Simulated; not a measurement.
# Timings for GaSi2NH6F2: LDA, CCSD(T) and more

GaSi2NH6F2 (SMILES [F][Ga]([F])[N]([SiH3])[SiH3]) has 12 atoms, and is taken here as neutral and with spin multiplicity 1. A run at the CCSD(T)/def2-SVP level (140 basis functions) finished in 23 s, on 4 threads of an Arm Neoverse V1. Every run below took under a minute.

Neighbour distances: Ga–F 1.73 to 1.74 Å, Ga–N 1.81 Å, Si–N 1.74 to 1.75 Å, Si–H 1.48 to 1.49 Å. Single points, run with an electronic-structure code. Each one ran with 4 threads of an Arm Neoverse V1.

| Method | Basis | Energy (hartree) | Correlation energy (hartree) | HOMO–LUMO gap (eV) | Dipole (D) | Wall time | Notes |
| --- | --- | --- | --- | --- | --- | --- | --- |
| LDA | def2-TZVPP (309 functions) | −2755.05834 | – | 4.16 | – | 2.3 s |  |
| revPBE-D4 | def2-TZVPP (309 functions) | −2761.83287 | – | 4.46 | – | 3.6 s |  |
| B97M-V | def2-TZVPP (309 functions) | −2761.56385 | – | 4.85 | – | 15 s |  |
| r²SCAN-D4 | def2-TZVPP (309 functions) | −2761.99283 | – | 4.97 | 2.11 | 9.0 s | also forces |
| HSE06-D4 | def2-TZVPP (309 functions) | −2761.38998 | – | 5.85 | – | 7.5 s |  |
| PBE0-D4 | def2-TZVPP (309 functions) | −2761.41522 | – | 6.62 | – | 6.5 s |  |
| r²SCANh-D4 | def2-TZVPP (309 functions) | −2761.96510 | – | 5.79 | – | 11 s |  |
| B2PLYP | def2-TZVPP (309 functions) | −2761.41575 | – | – | – | 12 s | 22 frozen orbitals |
| MP2 | def2-TZVPP (309 functions) | −2759.41468 | −1.18237 | – | – | 7.5 s | 22 frozen orbitals |
| RPA@PBE | def2-TZVPP (309 functions) | −2760.02088 | −1.89744 | – | – | 10 s | 22 frozen orbitals |
| CCSD(T) | def2-SVP (140 functions) | −2758.46034 | −1.00933 | – | – | 23 s | 22 frozen orbitals |

At the same numerical settings on the same kind of machine, B2PLYP/def2-TZVPP took about 5.1 times as long as LDA/def2-TZVPP, MP2/def2-TZVPP about 3.3 times and RPA@PBE/def2-TZVPP about 4.4 times. No ratio to LDA/def2-TZVPP is drawn for r²SCAN-D4/def2-TZVPP or CCSD(T)/def2-SVP, since the runs differ in settings.

The CCSD(T)/def2-SVP run was launched with `dft run in.yaml --threads 4 --pin off --events-out ev --progress --plain --max-ram 11315MiB`.

Each time is the wall time of a single run on a shared host, where other jobs can slow it. The program was a development build of December 2026, and later builds may differ in speed. Unless noted, its times include a search for a lower state from other starts. The results hold for the settings shown, and need not be converged.
